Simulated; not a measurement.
# The cost of calculations on TiAl32O48

The system is a supercell of composition TiAl32O48. A run at the HSE06 level (81 atoms, 1×1×1 k mesh) needed 13 s, on one NVIDIA H100 GPU and 4 threads of an AMD EPYC 7R13 (Zen 3), building on an earlier run. Every run below took under a minute.

Cell: 81 atoms, edges of 10.361 Å, angles of 55.3°, 8.65 Å³ per atom. Single points with forces, computed with an electronic-structure code. Settings: a 1×1×1 k mesh; no spin polarisation. Hardware for each run: one NVIDIA H100 GPU and 4 threads of an AMD EPYC 7R13 (Zen 3).
- PBE (plane waves to 420 eV with PAW (an earlier set); started from an earlier run): 11 s; gap 0.49 eV, largest force 0.025 eV/Å
- r²SCAN (plane waves to 500 eV with PAW (an earlier set)): 6.3 s; gap 0.78 eV, largest force 0.416 eV/Å
- HSE06 (plane waves to 420 eV with PAW (an earlier set); started from an earlier run; also populations and analysis of states): 13 s; gap 1.37 eV, largest force 0.627 eV/Å

No ratio to PBE is drawn for r²SCAN or HSE06, since the runs differ in settings. From PBE to HSE06 the gap goes from 0.49 to 1.37 eV.

Times are wall-clock times, each measured once on a shared host, where other jobs can slow it. Other jobs may have used the GPU too. The program was a development build of December 2026, and later builds may differ in speed. Gaps lie between the cell's highest filled and lowest empty level on the k mesh. The 1×1×1 mesh is coarse, and a denser one would cost more. The results hold for the settings shown, and need not be converged.
